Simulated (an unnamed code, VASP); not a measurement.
# How long does HSE06 take for KScS2?

The system is a crystal of composition KScS2. A run at the HSE06 level (4 atoms, 4×4×4 k mesh) needed 40 min in VASP, with 1 MPI rank on an Intel Xeon.

Cell: 4 atoms, space group P4/mmm, edges of 4.035, 4.035 and 5.465 Å, angles of 90°, 22.25 Å³ per atom. Single points with forces and stress, computed with VASP 6.6.1. Settings: plane waves to 520 eV with PAW (K_sv, S, Sc_sv); no spin polarisation.

| Method | k mesh | Gap (eV) | Pressure (GPa) | Wall time | Hardware | Notes |
| --- | --- | --- | --- | --- | --- | --- |
| PBE | 6×6×4 | 0.04 | 0.8 | 82 s | 1 MPI rank, AMD EPYC 7R13 (Zen 3) |  |
| r²SCAN | 6×6×4 | 0.26 | 0.2 | 3.5 min | 1 MPI rank, AMD EPYC 7R13 (Zen 3) |  |
| HSE06 | 4×4×4 | 0.85 | −0.2 | 40 min | 1 MPI rank, Intel Xeon | also fields on a grid |
| PBE0 | 4×4×4 | 1.56 | −0.3 | 27 min | 4 MPI ranks, AMD EPYC 7R43 (Zen 3) |  |

On like hardware and at like settings, r²SCAN took about 2.6 times as long as PBE. No ratio to PBE is drawn for HSE06 or PBE0, since the runs differ in hardware and settings. From PBE to r²SCAN the gap goes from 0.04 to 0.26 eV. The times of r²SCAN, HSE06 and PBE0 include a first step with PBE, which took 62 s, 28 s and 27 s. A busy host probably lengthened the run of PBE0.

Starting cell: 4 atoms, space group P4/mmm, edges of 4.051, 4.051 and 5.482 Å, angles of 90°, 22.49 Å³ per atom. Relaxations of cell and atoms, computed with the unnamed code. Settings: a 6×6×4 k mesh; no spin polarisation. Each one ran with 2 threads of an Intel Xeon Platinum 8375C (Ice Lake).

| Method | Basis | Relaxed volume (Å³/atom) | Gap (eV) | Notes |
| --- | --- | --- | --- | --- |
| LDA | PAW, 420 eV | 20.67 | none |  |
| r²SCAN | PAW, 500 eV | 22.25 | 0.25 | also fields on a grid |

Starting cell: 4 atoms, space group P4/mmm, edges of 4.035, 4.035 and 5.465 Å, angles of 90°, 22.25 Å³ per atom. Relaxation of cell and atoms, run with VASP 6.6.1. Settings: plane waves to 600 eV with PAW (K_sv, S, Sc_sv); a 4×4×4 k mesh; no spin polarisation. HSE06 took 66 min with 4 MPI ranks on an Intel Xeon 6975P-C (Granite Rapids). Result: relaxed volume 22.22 Å³/atom, gap 0.88 eV.

The time of HSE06 includes a first step with PBE, which took 10 s. A busy host probably lengthened the run of HSE06.

Each step of the HSE06 (single point) run was launched with `mpirun -np 1 vasp_std > vasp.out`.

Each time is the wall time of a single run on a host shared with other jobs, which makes it rough. Gaps are read on the k mesh, which can miss the band edges. The results hold for the settings shown, and need not be converged.
